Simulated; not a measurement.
# What PBE and HSE06 cost for BaSr3O4

The system is a crystal of composition BaSr3O4. A run at the HSE06 level (8 atoms, 4×4×2 k mesh) took 71 s, on 4 threads of an Arm Neoverse V1. Every run below took under five minutes.

Cell: 8 atoms, space group Pmmm, edges of 3.709, 5.267 and 7.463 Å, angles of 90°, 18.23 Å³ per atom. Single points with forces, stress and bands on a path, run with an electronic-structure code. Settings: no spin polarisation. Each run used 4 threads of an Arm Neoverse V1.

| Method | Basis | k mesh | Gap (eV) | Pressure (GPa) | Largest force (eV/Å) | Wall time | Notes |
| --- | --- | --- | --- | --- | --- | --- | --- |
| PBE | PAW, 420 eV | 8×6×4 | 2.59 | 1.6 | 0.041 | 11 s |  |
| r²SCAN | PAW, 500 eV | 8×6×4 | 3.01 | 0.0 | 0.002 | 18 s | also fields on a grid |
| HSE06 | PAW, 420 eV | 4×4×2 | 4.00 | −0.4 | 0.046 | 71 s |  |
| PBE0 | PAW, 420 eV | 4×4×2 | 4.74 | −0.4 | 0.044 | 69 s |  |

No ratio to PBE is drawn for r²SCAN, HSE06 or PBE0, since the runs differ in settings.

Starting cell: 8 atoms, space group Pmmm, edges of 3.735, 5.301 and 7.507 Å, angles of 90°, 18.58 Å³ per atom. Relaxation of cell and atoms, run with an electronic-structure code. Settings: plane waves to 500 eV with PAW; a 6×4×4 k mesh; no spin polarisation. r²SCAN took 48 s on 4 threads of an Arm Neoverse V1. Result: relaxed volume 18.23 Å³/atom, gap 3.01 eV.

The HSE06 run was launched with `dft run input.yaml --threads 4 --pin off --max-ram 5529MiB --backend cpu --events-out ev --progress --plain --runs-dir out`.

Each time is the wall time of a single run on a host shared with other jobs, which makes it rough. The times of the program are those of a development build of December 2026. Gaps are read on the k mesh, which can miss the band edges. The results hold for the settings shown, and need not be converged.
